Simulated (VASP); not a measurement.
# Timings for Ga9N8: PBE and r²SCAN

The system is a slab of composition Ga9N8. A run at the r²SCAN level (17 atoms, 2×2×1 k mesh) took 54 min in VASP, with 1 MPI rank on an Intel Xeon.

Cell: 17 atoms, edges of 9.806, 9.806 and 12.000 Å, angles of 90°, 90° and 120°. Single point with forces, stress and populations, computed with VASP 6.6.1. Settings: plane waves to 520 eV with PAW (Ga_d, N); a 2×2×1 k mesh; spin-polarised. PBE took 45 min with 1 MPI rank on an Intel Xeon Platinum 8481C (Sapphire Rapids). Result: no gap, largest force 0.250 eV/Å.

Another structure of this composition: 17 atoms, edges of 9.756, 9.756 and 12.000 Å, angles of 90°, 90° and 120°. Single point with forces, stress and populations, run with VASP 6.6.1. Settings: plane waves to 580 eV with PAW (Ga_d, N); a 2×2×1 k mesh; spin-polarised. r²SCAN took 54 min with 1 MPI rank on an Intel Xeon. Result: no gap, largest force 0.465 eV/Å, net moment 0.50 μB.

The time of r²SCAN includes a first step with PBE, which took 23 min.

Each step of the r²SCAN run was launched with `mpirun -np 1 vasp_std > vasp.out`.

Times are wall-clock times, each measured once on a shared host, where other jobs can slow it. The 2×2×1 mesh is coarse, and a denser one would cost more. The results hold for the settings shown, and need not be converged.
